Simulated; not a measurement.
# What r²SCAN and CCSD(T) cost for GeSi2H2O

GeSi2H2O (SMILES [O]1[SiH]2[SiH]=[Ge]12) has 6 atoms, and is taken here as neutral and with spin multiplicity 1. A run at the CCSD(T)/def2-TZVP level (165 basis functions) finished in 42 s, on 2 threads of an Intel Xeon Platinum 8259CL (Cascade Lake). Every run below took under a minute.

Neighbour distances include: Ge–Si 2.49 to 2.72 Å, Ge–O 1.88 Å, Si–Si 2.27 Å, Si–O 1.63 Å. Single points, computed with an electronic-structure code. Each run used 2 threads of an Intel Xeon Platinum 8259CL (Cascade Lake).

| Method | Basis | Energy (hartree) | HOMO–LUMO gap (eV) | Wall time | Notes |
| --- | --- | --- | --- | --- | --- |
| r²SCAN-D4 | def2-SVP (92 functions) | −2731.79980 | 2.13 | 2.0 s | no search from other starts |
| HF | STO-3G (43 functions) | −2697.85491 | – | 0.44 s |  |

No cost ratio is given, since the runs differ in settings.

Another geometry was used too. Neighbour distances include: Ge–Si 2.47 to 2.58 Å, Ge–O 1.89 Å, Si–Si 2.22 Å, Si–O 1.66 Å. Single point, computed with an electronic-structure code. Settings: def2-TZVP (165 functions). CCSD(T) (20 frozen orbitals) took 42 s on 2 threads of an Intel Xeon Platinum 8259CL (Cascade Lake). Result: energy −2730.03135 hartree, correlation energy −0.74618 hartree.

The CCSD(T)/def2-TZVP run was launched with `dft run input.yaml --threads 2 --pin off --max-ram 4350MiB --events-out events.jsonl --progress --plain --runs-dir runs`.

Each time is the wall time of a single run on a shared host, where other jobs can slow it. The times of the program are those of a development build of December 2026. Unless noted, its times include a search for a lower state from other starts. Results belong to these settings; their convergence is not shown here.
